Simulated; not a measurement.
# What HF and r²SCAN cost for CH10BNSi2

CH10BNSi2 (SMILES BCN([SiH3])[SiH3]) has 15 atoms, and is taken here as neutral and with spin multiplicity 1. A run at the r²SCAN-D4/def2-SVP level (128 basis functions) took 3.9 s, on 2 threads of an Intel Xeon at 2.7 GHz. Every run below took under ten seconds.

Neighbour distances include: Si–N 1.73 Å, C–N 1.46 Å, B–C 1.56 Å, Si–H 1.46 to 1.47 Å. Single points, run with an electronic-structure code. Each one ran with 2 threads of an Intel Xeon at 2.7 GHz.

| Method | Basis | Energy (hartree) | Wall time | Notes |
| --- | --- | --- | --- | --- |
| r²SCAN-D4 | def2-SVP (128 functions) | −702.28379 | 3.9 s | no search from other starts |
| HF | STO-3G (43 functions) | −692.55773 | 0.43 s |  |

No ratio is drawn from the two times, since the runs differ in settings.

The r²SCAN-D4/def2-SVP run was launched with `dft run input.yaml --threads 2 --pin off --max-ram 4350MiB --events-out events.jsonl --progress --plain --runs-dir runs`.

Each time is the wall time of a single run on a shared host, where other jobs can slow it. The times of the program are those of a development build of December 2026. Unless noted, its times include a search for a lower state from other starts. The results hold for the settings shown, and need not be converged.
